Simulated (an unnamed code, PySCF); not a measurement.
# How long does CCSD(T) take for CH6ClNOSi?

CH6ClNOSi (SMILES CO[SiH](N)Cl) has 11 atoms, and is taken here as neutral and with spin multiplicity 1. A run at the CCSD(T)/def2-TZVPP level (261 basis functions) took 2.9 min in the unnamed code, on 4 threads of an Arm Neoverse V1.

Neighbour distances include: Si–Cl 2.06 Å, Si–O 1.63 Å, Si–N 1.69 Å, C–O 1.41 Å. Single points, computed with the unnamed code. Each run used 4 threads of an Arm Neoverse V1.

| Method | Basis | Energy (hartree) | Correlation energy (hartree) | HOMO–LUMO gap (eV) | Dipole (D) | Wall time | Notes |
| --- | --- | --- | --- | --- | --- | --- | --- |
| LDA | def2-TZVPP (261 functions) | −917.58643 | – | 6.54 | – | 1.4 s |  |
| BLYP-D4 | def2-TZVPP (261 functions) | −921.56464 | – | 6.39 | – | 2.1 s |  |
| B97M-V | def2-TZVPP (261 functions) | −921.38641 | – | 7.17 | – | 9.0 s |  |
| r²SCAN-D4 | def2-TZVPP (261 functions) | −921.46469 | – | 7.48 | 1.69 | 4.9 s | also forces |
| HSE06-D4 | def2-TZVPP (261 functions) | −921.12625 | – | 8.08 | – | 3.6 s |  |
| PBE0-D4 | def2-TZVPP (261 functions) | −921.14976 | – | 8.86 | – | 3.2 s |  |
| r²SCAN0-D4 | def2-TZVPP (261 functions) | −921.43773 | – | 9.51 | – | 5.5 s |  |
| B2PLYP | def2-TZVPP (261 functions) | −921.23257 | – | – | – | 5.5 s | 13 frozen orbitals |
| MP2 | def2-QZVPP (491 functions) | −920.37985 | −1.00870 | – | – | 23 s | 13 frozen orbitals |
| RPA@PBE | def2-TZVPP (261 functions) | −920.79959 | −1.51966 | – | – | 5.5 s | 13 frozen orbitals |
| CCSD(T) | def2-TZVPP (261 functions) | −920.35663 | −1.01633 | – | – | 2.9 min | 13 frozen orbitals |

At the same numerical settings on the same kind of machine, B2PLYP/def2-TZVPP took about 4.1 times as long as LDA/def2-TZVPP, RPA@PBE/def2-TZVPP about 4.1 times and CCSD(T)/def2-TZVPP about 130 times. No ratio to LDA/def2-TZVPP is drawn for r²SCAN-D4/def2-TZVPP or MP2/def2-QZVPP, since the runs differ in settings.

Neighbour distances include: Si–Cl 2.06 Å, Si–O 1.63 Å, Si–N 1.69 Å, C–O 1.41 Å. Single points, run with PySCF 2.14.0. Each one ran with 1 thread of an Intel Xeon at 2.7 GHz.

| Method | Basis | Energy (hartree) | HOMO–LUMO gap (eV) | Dipole (D) | Notes |
| --- | --- | --- | --- | --- | --- |
| BLYP | def2-SVP (108 functions) | −921.05061 | 6.70 | 1.63 | also forces |
| HF | def2-SVP (108 functions) | −918.86235 | 16.27 | 1.77 | also forces |
| PBE0 | def2-SVP (108 functions) | −920.66651 | 9.37 | 1.73 | also forces |
| B2PLYP | 6-311+G** (162 functions) | −921.14029 | – | – | 13 frozen orbitals |

At the same numerical settings on the same kind of machine, PBE0/def2-SVP took about as long as BLYP/def2-SVP. No ratio to BLYP/def2-SVP is drawn for B2PLYP/6-311+G**, since the runs differ in settings.

The CCSD(T)/def2-TZVPP run was launched with `dft run in.yaml --threads 4 --pin off --events-out ev --progress --plain --max-ram 10444MiB`.

Times are wall-clock times, each measured once on a shared host, where other jobs can slow it. The times of the unnamed code are those of a development build of December 2026. Unless noted, its times include a search for a lower state from other starts. The results hold for the settings shown, and need not be converged.
